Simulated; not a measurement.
# CH8O4Si2: results and run times by method

CH8O4Si2 (SMILES C[SiH](O)[Si](O)(O)O) has 15 atoms, and is taken here as neutral and with spin multiplicity 1. A run at the CCSD(T)/def2-TZVPP level (351 basis functions) finished in 15 s, on one NVIDIA H100 GPU and 2 threads of an AMD EPYC 7R13 (Zen 3). Every run below took under a minute.

Neighbour distances include: Si–Si 2.35 Å, Si–O 1.64 to 1.66 Å, Si–C 1.86 Å, Si–H 1.50 Å. Single points, run with an electronic-structure code. Each one ran with one NVIDIA H100 GPU and 2 threads of an AMD EPYC 7R13 (Zen 3).

| Method | Basis | Energy (hartree) | Correlation energy (hartree) | HOMO–LUMO gap (eV) | Dipole (D) | Wall time | Notes |
| --- | --- | --- | --- | --- | --- | --- | --- |
| PBE-D4 | def2-TZVPP (351 functions) | −922.53614 | – | 5.44 | 1.93 | 7.5 s | also forces |
| r²SCAN-D4 | def2-TZVPP (351 functions) | −922.98705 | – | 6.08 | 1.99 | 11 s | also forces |
| PBE0-D4 | def2-TZVPP (351 functions) | −922.59985 | – | 7.61 | – | 11 s |  |
| ωB97M-V | def2-TZVPP (351 functions) | −923.05319 | – | 11.40 | 2.03 | 11 s | also forces |
| ωB97X-V | def2-TZVPP (351 functions) | −922.99858 | – | 11.95 | – | 11 s |  |
| B2PLYP | def2-TZVPP (351 functions) | −922.73627 | – | – | – | 8.5 s | 15 frozen orbitals |
| MP2 | def2-QZVPP (665 functions) | −921.77505 | −1.48594 | – | – | 13 s | 15 frozen orbitals |
| CCSD(T) | def2-TZVPP (351 functions) | −921.71981 | −1.46603 | – | – | 15 s | 15 frozen orbitals |

No ratio to PBE-D4/def2-TZVPP is drawn for the higher levels, because of different settings or a GPU on a shared host.

The CCSD(T)/def2-TZVPP run was launched with `dft run in.yaml --threads 2 --pin off --events-out ev --progress --plain --max-ram 32768MiB --backend cuda --devices 0, --max-vram 18GiB`.

Each time is the wall time of a single run on a shared host, where other jobs can slow it. Other jobs may have used the GPU too. The program was a development build of December 2026, and later builds may differ in speed. Unless noted, its times include a search for a lower state from other starts. The results hold for the settings shown, and need not be converged.
